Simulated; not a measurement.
# The cost of calculations on C3H6O

C3H6O (SMILES C[C](C)[O]) has 10 atoms, and is taken here as neutral and with spin multiplicity 3, which need not be its ground state. A run at the CCSD(T)/def2-TZVPP level (208 basis functions) took 3.4 min, on 4 threads of an Intel Xeon Platinum 8259CL (Cascade Lake). Every run below took under five minutes.

Neighbour distances: C–O 1.32 Å, C–C 1.50 Å, C–H 1.09 to 1.10 Å. Single points, computed with an electronic-structure code. Settings: unrestricted. Each run used 4 threads of an Intel Xeon Platinum 8259CL (Cascade Lake).

| Method | Basis | Energy (hartree) | Correlation energy (hartree) | Dipole (D) | Wall time | Notes |
| --- | --- | --- | --- | --- | --- | --- |
| BLYP-D4 | def2-TZVPP (208 functions) | −193.05074 | – | – | 3.1 s |  |
| revPBE-D4 | def2-TZVPP (208 functions) | −193.07490 | – | – | 3.3 s |  |
| B97M-V | def2-TZVPP (208 functions) | −193.09014 | – | – | 11 s |  |
| r²SCAN-D4 | def2-TZVPP (208 functions) | −193.00698 | – | 1.81 | 6.5 s | also forces |
| HF | pcseg-2 (204 functions) | −191.94452 | – | 1.68 | 30 s | also forces |
| BHLYP-D4 | def2-TZVPP (208 functions) | −193.00871 | – | – | 7.0 s |  |
| HSE06-D4 | def2-TZVPP (208 functions) | −192.87903 | – | – | 5.5 s |  |
| PBE0-D4 | def2-TZVPP (208 functions) | −192.89012 | – | – | 4.6 s |  |
| PBE-QIDH | def2-TZVPP (208 functions) | −192.85020 | – | – | 9.5 s | 4 frozen orbitals |
| MP2 | def2-QZVPP (408 functions) | −192.69309 | −0.72823 | – | 40 s | 4 frozen orbitals |
| RPA@PBE | def2-TZVPP (208 functions) | −193.07433 | −1.18024 | – | 7.5 s | 4 frozen orbitals |
| CCSD(T) | def2-TZVPP (208 functions) | −192.71234 | −0.75650 | – | 3.4 min | 4 frozen orbitals |

No ratio to BLYP-D4/def2-TZVPP is drawn for the higher levels, because of different settings or searches for a lower state.

The CCSD(T)/def2-TZVPP run was launched with `dft run in.yaml --threads 4 --pin off --events-out ev --progress --plain --max-ram 10444MiB`.

Each time is the wall time of a single run on a host shared with other jobs, which makes it rough. The times of the program are those of a development build of December 2026. Unless noted, its times include a search for a lower state from other starts. Results belong to these settings; their convergence is not shown here.
